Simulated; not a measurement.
# How long does CCSD(T) take for C4H7NSeSi?

C4H7NSeSi (SMILES CC(=CC#N)[SiH2][SeH]) has 14 atoms, and is taken here as neutral and with spin multiplicity 1. A run at the CCSD(T)/def2-SVP level (155 basis functions) needed 49 s, on 4 threads of an Arm Neoverse V1.

Neighbour distances include: Si–Se 2.30 Å, Si–C 1.89 Å, C–N 1.16 Å, C–C 1.35 to 1.51 Å. Single points, computed with an electronic-structure code. Hardware for each run: 4 threads of an Arm Neoverse V1.

| Method | Basis | Energy (hartree) | Correlation energy (hartree) | Wall time | Notes |
| --- | --- | --- | --- | --- | --- |
| MP2 | def2-TZVPP (343 functions) | −2900.09249 | −1.22509 | 14 s | 19 frozen orbitals |
| CCSD(T) | def2-SVP (155 functions) | −2899.34291 | −1.11174 | 49 s | 19 frozen orbitals |

No ratio is drawn from the two times, since the runs differ in settings.

Another geometry was used too. Neighbour distances include: Si–Se 2.29 Å, Si–C 1.89 Å, C–N 1.15 Å, C–C 1.34 to 1.49 Å. Single point, computed with an electronic-structure code. Settings: def2-SVP (155 functions); no search from other starts. r²SCAN-D4 took 2.8 s on 4 threads of an Arm Neoverse V1. Result: energy −2901.73017 hartree.

The CCSD(T)/def2-SVP run was launched with `dft run input.yaml --threads 4 --pin off --max-ram 7830MiB --events-out events.jsonl --progress --plain --runs-dir runs`.

Each time is the wall time of a single run on a shared host, where other jobs can slow it. The times of the program are those of a development build of December 2026. Unless noted, its times include a search for a lower state from other starts. Results belong to these settings; their convergence is not shown here.
